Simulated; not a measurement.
# The cost of calculations on FeNHO3

FeNHO3 has 6 atoms, and is taken here with a charge of +1 and with spin multiplicity 2. A run at the PBE0-D4/def2-TZVP level (175 basis functions) finished in 13 s, on 4 threads of an Arm Neoverse V1, building on an earlier run. Every run below took under a minute.

Neighbour distances: Fe–O 1.58 to 1.60 Å, Fe–N 1.67 Å, N–H 1.05 Å. Single points, run with an electronic-structure code. Settings: def2-TZVP (175 functions); unrestricted; no search from other starts; started from an earlier run. Hardware for each run: 4 threads of an Arm Neoverse V1.

| Method | Energy (hartree) | Wall time |
| --- | --- | --- |
| PBE-D4 | −1543.86986 | 3.8 s |
| r²SCAN-D4 | −1544.18538 | 11 s |
| PBE0-D4 | −1543.70065 | 13 s |

No ratio to PBE-D4 is drawn for r²SCAN-D4 or PBE0-D4, because of a start from an earlier run. ⟨S²⟩ of the unrestricted determinant reaches 1.88, against 0.75 for a pure spin state.

The PBE0-D4 run was launched with `dft run in.yaml --threads 4 --pin off --events-out ev --progress --plain --max-ram 3916MiB`.

Times are wall-clock times, each measured once on a host shared with other jobs, which makes it rough. The program was a development build of December 2026, and later builds may differ in speed. The results hold for the settings shown, and need not be converged.
